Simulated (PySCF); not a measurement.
What r²SCAN and CAM-B3LYP cost for PbH2S2

PbH2S2 has 5 atoms, and is taken here with a charge of +2 and with spin multiplicity 1. A run at the CAM-B3LYP level (72 basis functions) finished in 2.8 s in PySCF, on 2 threads of an Arm Neoverse V1, building on an earlier run.

Neighbour distances: Pb–S 2.43 Å, S–H 1.37 Å. Single points with forces, computed with PySCF 2.14.0. Settings: Pb def2-SVP with ECP60, S def2-SVP, H def2-SVP (72 functions); density fitting; started from an earlier run. Each one ran with 2 threads of an Arm Neoverse V1.

Method     Energy (hartree)  HOMO–LUMO gap (eV)  Wall time
r²SCAN     −989.46573        1.75                3.3 s
CAM-B3LYP  −989.40191        5.69                2.8 s

No cost ratio is given, because of a start from an earlier run.

The CAM-B3LYP run was launched with:
    OMP_NUM_THREADS=2 python run.py

Times are wall-clock times, each measured once on a host shared with other jobs, which makes it rough. Results belong to these settings; their convergence is not shown here.
